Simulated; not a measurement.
# What r²SCAN and CCSD(T) cost for CH3FSnTe

CH3FSnTe (SMILES [F][Sn]1=[TeH][CH2]1) has 7 atoms, and is taken here as neutral and with spin multiplicity 1. A run at the CCSD(T)/def2-SVP level (95 basis functions) needed 58 s, on 1 thread of an AMD EPYC (Zen 3). Every run below took under a minute.

Neighbour distances include: Sn–Te 3.07 Å, Sn–F 1.97 Å, C–Te 2.19 Å, Sn–C 2.22 Å. Single points, run with an electronic-structure code. Settings: core potential. Each run used 1 thread of an AMD EPYC (Zen 3).

| Method | Basis | Energy (hartree) | Correlation energy (hartree) | Wall time | Notes |
| --- | --- | --- | --- | --- | --- |
| MP2 | def2-TZVPP (204 functions) | −620.70114 | −1.21076 | 30 s | 10 frozen orbitals |
| CCSD(T) | def2-SVP (95 functions) | −619.89057 | −0.59898 | 58 s | 10 frozen orbitals |

No cost ratio is given, since the runs differ in settings.

Another geometry was used too. Neighbour distances include: Sn–Te 2.91 Å, Sn–F 2.05 Å, C–Te 2.20 Å, Sn–C 2.26 Å. Single point, run with an electronic-structure code. Settings: def2-SVP (95 functions); no search from other starts; core potential. r²SCAN-D4 took 8.2 s on 1 thread of an AMD EPYC (Zen 3). Result: energy −622.09489 hartree.

The CCSD(T)/def2-SVP run was launched with `dft run input.yaml --threads 1 --pin off --max-ram 2610MiB --events-out events.jsonl --progress --plain --runs-dir runs`.

Times are wall-clock times, each measured once on a shared host, where other jobs can slow it. The times of the program are those of a development build of December 2026. Unless noted, its times include a search for a lower state from other starts. The results hold for the settings shown, and need not be converged.
